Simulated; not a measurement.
# What HF and r²SCAN cost for C2H3Mg

C2H3Mg has 6 atoms, and is taken here with a charge of +1 and with spin multiplicity 1. A run at the r²SCAN-D4/def2-SVP level (61 basis functions) finished in 1.4 s, on 1 thread of an Arm Neoverse V1. Every run below took under ten seconds.

Neighbour distances: C–C 1.21 Å, Mg–H 1.56 Å, C–H 1.06 to 1.07 Å. No bond of normal length joins C2H2 and MgH, which come within 1.97 Å. Single points, run with an electronic-structure code. Hardware for each run: 1 thread of an Arm Neoverse V1.
- r²SCAN-D4 (def2-SVP, 61 functions; no search from other starts): 1.4 s; energy −277.47579 hartree
- HF (STO-3G, 22 functions): 0.10 s; energy −273.35139 hartree

No ratio is drawn from the two times, since the runs differ in settings.

The r²SCAN-D4/def2-SVP run was launched with `dft run input.yaml --threads 1 --pin off --max-ram 2610MiB --events-out events.jsonl --progress --plain --runs-dir runs`.

Times are wall-clock times, each measured once on a host shared with other jobs, which makes it rough. The times of the program are those of a development build of December 2026. Unless noted, its times include a search for a lower state from other starts. The results hold for the settings shown, and need not be converged.
